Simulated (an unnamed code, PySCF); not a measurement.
What PBE and CCSD(T) cost for C5H10O2

C5H10O2 has 17 atoms, and is taken here with a charge of +1 and with spin multiplicity 2. A run at the CCSD(T)/def2-TZVPP level (357 basis functions) finished in 3.0 min in the unnamed code, on one NVIDIA H100 GPU and 2 threads of an AMD EPYC 7R13 (Zen 3).

Neighbour distances: C–O 1.39 to 1.43 Å, C–C 1.52 to 1.53 Å, C–H 1.09 to 1.10 Å. Single points, computed with the unnamed code. Settings: unrestricted. Each one ran with one NVIDIA H100 GPU and 2 threads of an AMD EPYC 7R13 (Zen 3).

Method     Basis                       Energy (hartree)  Correlation energy (hartree)  Wall time  Notes
PBE-D4     def2-TZVPP (357 functions)  −346.36815        –                             8.5 s
r²SCAN-D4  def2-TZVPP (357 functions)  −346.58820        –                             16 s
B3LYP-D4   def2-TZVPP (357 functions)  −346.79277        –                             10 s
PBE0-D4    def2-TZVPP (357 functions)  −346.38003        –                             7.0 s
ωB97M-V    def2-TZVPP (357 functions)  −346.61281        –                             19 s
B2PLYP     def2-TZVPP (357 functions)  −346.47346        –                             9.0 s      7 frozen orbitals
MP2        def2-QZVPP (699 functions)  −346.04858        −1.35157                      28 s       7 frozen orbitals
CCSD(T)    def2-TZVPP (357 functions)  −346.06823        −1.38687                      3.0 min    7 frozen orbitals

No ratio to PBE-D4/def2-TZVPP is drawn for the higher levels, because of different settings or searches for a lower state.

Another geometry was used too. Neighbour distances: C–O 1.39 to 1.43 Å, C–C 1.53 to 1.54 Å, C–H 1.09 to 1.11 Å. Single points, computed with PySCF 2.14.0. Settings: 6-31G* (118 functions); unrestricted. Each run used 1 thread of an Arm Neoverse V2.

Method  Energy (hartree)
PBE     −346.21673
r²SCAN  −346.43885
PBE0    −346.23507

The CCSD(T)/def2-TZVPP run was launched with:
    dft run in.yaml --threads 2 --pin off --events-out ev --progress --plain --max-ram 32768MiB --backend cuda --devices 0, --max-vram 18GiB

Times are wall-clock times, each measured once on a host shared with other jobs, which makes it rough. Other jobs may have used the GPU too. The times of the unnamed code are those of a development build of December 2026. Unless noted, its times include a search for a lower state from other starts. Results belong to these settings; their convergence is not shown here.
